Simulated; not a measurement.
What PBE0 and CCSD(T) cost for C2HAlGa

C2HAlGa has 5 atoms, and is taken here with a charge of −1 and with spin multiplicity 1. A run at the CCSD(T)/def2-SVPD level (110 basis functions) needed 17 s, on 2 threads of an Intel Xeon at 2.5 GHz (Skylake/Cascade Lake). Every run below took under a minute.

Neighbour distances include: Ga–Al 3.02 Å, Ga–C 2.13 to 2.40 Å, Al–C 1.97 Å, C–C 1.28 Å. Single points, computed with an electronic-structure code. Each one ran with 2 threads of an Intel Xeon at 2.5 GHz (Skylake/Cascade Lake).

Method   Basis                        Energy (hartree)  Correlation energy (hartree)  HOMO–LUMO gap (eV)  Wall time  Notes
PBE0     def2-TZVPD (180 functions)   −2243.61556       –                             3.17                9.3 s      also forces
MP2      def2-TZVPPD (193 functions)  −2242.03812       −0.58959                      –                   13 s       16 frozen orbitals
CCSD(T)  def2-SVPD (110 functions)    −2241.60111       −0.57231                      –                   17 s       16 frozen orbitals

No ratio to PBE0/def2-TZVPD is drawn for MP2/def2-TZVPPD or CCSD(T)/def2-SVPD, since the runs differ in settings.

The CCSD(T)/def2-SVPD run was launched with:
    dft run input.yaml --threads 2 --pin off --max-ram 4350MiB --events-out events.jsonl --progress --plain --runs-dir runs

Times are wall-clock times, each measured once on a shared host, where other jobs can slow it. The program was a development build of December 2026, and later builds may differ in speed. Unless noted, its times include a search for a lower state from other starts. Results belong to these settings; their convergence is not shown here.
